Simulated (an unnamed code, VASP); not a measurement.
# Timings for W14: r²SCAN

The system is an interface cell of composition W14. A relaxation of the atoms and part of the cell at the r²SCAN level (14 atoms, 12×6×5 k mesh) took 12 min in the unnamed code, on 4 threads of an Intel Xeon Platinum 8488C (Sapphire Rapids).

Starting cell: 14 atoms, edges of 3.169, 7.086 and 11.820 Å, angles of 90°. Relaxation of the atoms and part of the cell, run with the unnamed code. Further output: fields on a grid. Settings: plane waves to 500 eV with PAW (an earlier set); a 12×6×5 k mesh; no spin polarisation. r²SCAN took 12 min on 4 threads of an Intel Xeon Platinum 8488C (Sapphire Rapids). Result: no gap.

Another structure of this composition: 14 atoms, edges of 4.502, 5.280 and 10.148 Å, angles of 90°. Single point with forces, stress and fields on a grid, computed with VASP 6.6.1. Settings: plane waves to 400 eV with PAW (W_sv); an 8×8×5 k mesh; no spin polarisation; PBE. Result: no gap, largest force 0.021 eV/Å.

The r²SCAN run was launched with `dft run input.yaml --threads 4 --pin off --max-ram 11264MiB --backend cpu --events-out ev --progress --plain --runs-dir out`.

Each time is the wall time of a single run on a host shared with other jobs, which makes it rough. The times of the unnamed code are those of a development build of December 2026. The results hold for the settings shown, and need not be converged.
